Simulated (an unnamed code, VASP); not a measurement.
# CsRb2CoF6: results and run times by method

The system is a crystal of composition CsRb2CoF6. A run at the r²SCAN level (10 atoms, 5×5×5 k mesh) finished in 7.1 min in VASP, with 1 MPI rank on an Intel Xeon Platinum 8488C (Sapphire Rapids).

Starting cell: 10 atoms, space group Fm-3m, edges of 6.690 Å, angles of 60°, 21.17 Å³ per atom. Relaxation of cell and atoms, computed with the unnamed code. Further output: populations and fields on a grid. Settings: plane waves to 420 eV with PAW; an 8×8×8 k mesh; spin-polarised; PBE. Result: relaxed volume 21.22 Å³/atom, no gap, net moment 4.00 μB.

Another cell: 10 atoms, space group Fm-3m, edges of 6.458 Å, angles of 60°, 19.04 Å³ per atom. Single point with forces and stress, run with VASP 6.6.1. Settings: plane waves to 660 eV with PAW (Co, Cs_sv, F, Rb_sv); a 5×5×5 k mesh; no spin polarisation. r²SCAN took 7.1 min with 1 MPI rank on an Intel Xeon Platinum 8488C (Sapphire Rapids). Result: gap 1.94 eV, pressure −3.4 GPa, largest force 3.089 eV/Å.

The forces show that the atoms are well away from equilibrium. The time of r²SCAN includes a first step with PBE, which took 2.2 min.

Each step of the r²SCAN run was launched with `mpirun -np 1 vasp_std > vasp.out`.

Each time is the wall time of a single run on a shared host, where other jobs can slow it. The unnamed code was a development build of December 2026. Gaps are read on the k mesh, which can miss the band edges. Results belong to these settings; their convergence is not shown here.
